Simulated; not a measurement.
K2PtO6: results and run times by method

The system is a crystal of composition K2PtO6. A relaxation of cell and atoms at the r²SCAN+rVV10 level (9 atoms, 6×6×6 k mesh) needed 75 s, on 4 threads of an Intel Xeon at 2.7 GHz. Every run below took under five minutes.

Starting cell: 9 atoms, space group P-31m, edges of 6.409, 6.409 and 3.955 Å, angles of 90°, 90° and 120°, 15.63 Å³ per atom. Relaxation of cell and atoms, computed with an electronic-structure code. Settings: plane waves to 500 eV with PAW; a 6×6×6 k mesh; no spin polarisation. r²SCAN+rVV10 took 75 s on 4 threads of an Intel Xeon at 2.7 GHz. Result: relaxed volume 15.55 Å³/atom, gap 0.18 eV.

Starting cell: 9 atoms, space group P-31m, edges of 5.179, 5.179 and 4.860 Å, angles of 90°, 90° and 120°, 12.55 Å³ per atom. Relaxation of cell and atoms, run with an electronic-structure code. Settings: plane waves to 420 eV with PAW; a 6×6×4 k mesh; no spin polarisation. PBEsol took 1.9 min on 4 threads of an Intel Xeon at 2.7 GHz. Result: relaxed volume 15.63 Å³/atom, gap 0.09 eV.

The r²SCAN+rVV10 run was launched with:
    dft run input.yaml --threads 4 --pin off --max-ram 4608MiB --backend cpu --events-out ev --progress --plain --runs-dir out

Times are wall-clock times, each measured once on a host shared with other jobs, which makes it rough. The times of the program are those of a development build of December 2026. Gaps are read on the k mesh, which can miss the band edges. The results hold for the settings shown, and need not be converged.
